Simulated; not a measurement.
# How long does MP2 take for InPH4O?

InPH4O has 7 atoms, and is taken here with a charge of −1 and with spin multiplicity 2. A run at the MP2/def2-TZVP level (142 basis functions) needed 7.5 s, on 1 thread of an Arm Neoverse V1. Every run below took under ten seconds.

Neighbour distances include: In–P 2.62 Å, P–O 1.72 Å, In–H 1.80 Å, P–H 1.44 Å. Single points, run with an electronic-structure code. Settings: def2-TZVP (142 functions); unrestricted; core potential. Each one ran with 1 thread of an Arm Neoverse V1.
- PBE: 6.0 s; energy −608.93162 hartree
- HF: 7.2 s; energy −607.17936 hartree
- B3LYP: 8.7 s; energy −609.26598 hartree
- MP2 (10 frozen orbitals): 7.5 s; energy −607.86023 hartree, correlation energy −0.68086 hartree

No ratio to PBE is drawn for B3LYP or MP2, because of searches for a lower state.

The MP2 run was launched with `dft run molecule.yaml --threads 1 --pin off --max-ram 3480MiB --events-out events.jsonl --progress --plain --runs-dir runs`.

Each time is the wall time of a single run on a host shared with other jobs, which makes it rough. The times of the program are those of a development build of December 2026. Unless noted, its times include a search for a lower state from other starts. The results hold for the settings shown, and need not be converged.
